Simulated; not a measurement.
# Zn47O48 at 3 levels of theory: results, times and hardware

The system is a supercell of composition Zn47O48. A run at the HSE06 level (95 atoms, 1×1×1 shifted k mesh) took 1.7 min, on one NVIDIA H100 GPU and 4 threads of an AMD EPYC 7R13 (Zen 3). Every run below took under five minutes.

Cell: 95 atoms, edges of 11.362, 11.362 and 10.588 Å, angles of 90°, 90° and 120°, 12.46 Å³ per atom. Single points with forces, computed with an electronic-structure code. Settings: a 1×1×1 k mesh; spin-polarised; total moment held. Each one ran with one NVIDIA H100 GPU and 4 threads of an AMD EPYC 7R13 (Zen 3).

| Method | Basis | Gap (eV) | Largest force (eV/Å) | Net moment (μB) | Wall time | Notes |
| --- | --- | --- | --- | --- | --- | --- |
| PBE | PAW (an earlier set), 420 eV | 0.06 | 0.014 | 2.00 | 3.8 s | started from an earlier run |
| r²SCAN | PAW (an earlier set), 500 eV | 0.08 | 0.186 | 2.00 | 5.7 s |  |

No cost ratio is given, since the runs differ in settings.

Another structure of this composition: 95 atoms, edges of 9.690, 11.189 and 10.429 Å, angles of 90°, 11.90 Å³ per atom. Single point with forces, populations and analysis of states, computed with an electronic-structure code. Settings: plane waves to 420 eV with PAW; a 1×1×1 shifted k mesh; no spin polarisation; symmetry off. HSE06 took 1.7 min on one NVIDIA H100 GPU and 4 threads of an AMD EPYC 7R13 (Zen 3). Result: gap 0.23 eV, largest force 0.100 eV/Å.

At one k point in this cell, the results of HSE06 may be off.

The HSE06 run was launched with `dft run in.yaml --threads 4 --pin off --max-ram 42750MiB --runs-dir r --events-out ev --progress --plain --backend cuda --devices 0, --max-vram 37GiB`.

Each time is the wall time of a single run on a shared host, where other jobs can slow it. Other jobs may have used the GPU too. The program was a development build of December 2026, and later builds may differ in speed. With spin, its times can include a search for a lower state. Gaps lie between the cell's highest filled and lowest empty level on the k mesh. The results hold for the settings shown, and need not be converged.
